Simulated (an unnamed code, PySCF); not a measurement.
# What r²SCAN cost for C4H7FGeO

C4H7FGeO has 14 atoms, and is taken here as neutral and with spin multiplicity 1. An NMR calculation at the PBE0/pcSseg-1 level (178 basis functions) finished in PySCF.

Neighbour distances include: Ge–O 1.88 Å, Ge–C 1.95 to 2.36 Å, C–F 1.35 Å, C–O 1.37 Å. Single points, run with the unnamed code. Each run used 4 threads of an Arm Neoverse V1.
- r²SCAN-D4 (def2-SVP, 151 functions; no search from other starts): 2.2 s; energy −2407.96806 hartree
- HF (STO-3G, 55 functions): 0.26 s; energy −2377.30903 hartree

No cost ratio is given, since the runs differ in settings.

Another geometry was used too. Neighbour distances include: Ge–O 1.88 Å, Ge–C 1.95 to 2.37 Å, C–F 1.35 Å, C–O 1.38 Å. NMR calculation with field gradients and fields on a grid, run with PySCF 2.14.0 (with in-house routines). Settings: pcSseg-1 (178 functions); density fitting; PBE0. Result: mean C shielding 96.8 ppm, mean H shielding 28.66 ppm, HOMO–LUMO gap 5.29 eV.

The r²SCAN-D4/def2-SVP run was launched with `dft run input.yaml --threads 4 --pin off --max-ram 7830MiB --events-out events.jsonl --progress --plain --runs-dir runs`.

Each time is the wall time of a single run on a shared host, where other jobs can slow it. The unnamed code was a development build of December 2026, and later builds may differ in speed. Unless noted, its times include a search for a lower state from other starts. Results belong to these settings; their convergence is not shown here.
